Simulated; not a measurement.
# What r²SCAN and CCSD(T) cost for C2H5GeNOSi

C2H5GeNOSi (SMILES N#[C][GeH2][SiH2]C=O) has 11 atoms, and is taken here as neutral and with spin multiplicity 1. A run at the CCSD(T)/def2-SVP level (131 basis functions) finished in 9.6 s, on 2 threads of an Intel Xeon 6975P-C (Granite Rapids). Every run below took under ten seconds.

Neighbour distances include: Ge–Si 2.38 Å, Ge–C 1.93 Å, Si–C 1.94 Å, C–O 1.21 Å. Single points, computed with an electronic-structure code. Hardware for each run: 2 threads of an Intel Xeon 6975P-C (Granite Rapids).
- MP2 (def2-TZVPP, 284 functions; 18 frozen orbitals): 7.8 s; energy −2573.42205 hartree, correlation energy −1.09445 hartree
- CCSD(T) (def2-SVP, 131 functions; 18 frozen orbitals): 9.6 s; energy −2572.69576 hartree, correlation energy −0.98252 hartree

No ratio is drawn from the two times, since the runs differ in settings.

Another geometry was used too. Neighbour distances include: Ge–Si 2.35 Å, Ge–C 1.91 Å, Si–C 1.92 Å, C–O 1.21 Å. Single point, run with an electronic-structure code. Settings: def2-SVP (131 functions); no search from other starts. r²SCAN-D4 took 1.5 s on 2 threads of an Intel Xeon 6975P-C (Granite Rapids). Result: energy −2574.98484 hartree, HOMO–LUMO gap 3.43 eV.

The CCSD(T)/def2-SVP run was launched with `dft run input.yaml --threads 2 --pin off --max-ram 5220MiB --events-out events.jsonl --progress --plain --runs-dir runs`.

Times are wall-clock times, each measured once on a host shared with other jobs, which makes it rough. The program was a development build of December 2026, and later builds may differ in speed. Unless noted, its times include a search for a lower state from other starts. The results hold for the settings shown, and need not be converged.
